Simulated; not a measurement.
# Timings for NbCu2: PBEsol and r²SCAN

The system is a crystal of composition NbCu2. A relaxation of cell and atoms at the r²SCAN level (3 atoms, 6×6×8 k mesh) finished in 52 s, on 1 thread of an Arm Neoverse V1. Every run below took under a minute.

Starting cell: 3 atoms, space group P6/mmm, edges of 4.603, 4.603 and 2.709 Å, angles of 90°, 90° and 120°, 16.57 Å³ per atom. Relaxation of cell and atoms, run with an electronic-structure code. Settings: plane waves to 500 eV with PAW; a 6×6×8 k mesh; no spin polarisation. r²SCAN took 52 s on 1 thread of an Arm Neoverse V1. Result: relaxed volume 13.46 Å³/atom, no gap.

Starting cell: 3 atoms, space group P6/mmm, edges of 4.230, 4.230 and 2.562 Å, angles of 90°, 90° and 120°, 13.24 Å³ per atom. Relaxation of cell and atoms, run with an electronic-structure code. Settings: plane waves to 420 eV with PAW; a 12×12×16 k mesh; no spin polarisation. PBEsol took 58 s on 1 thread of an Arm Neoverse N1. Result: relaxed volume 13.29 Å³/atom, no gap.

The r²SCAN run was launched with `dft run input.yaml --threads 1 --pin off --max-ram 2560MiB --backend cpu --events-out ev --progress --plain --runs-dir out`.

Each time is the wall time of a single run on a shared host, where other jobs can slow it. The times of the program are those of a development build of December 2026. Results belong to these settings; their convergence is not shown here.
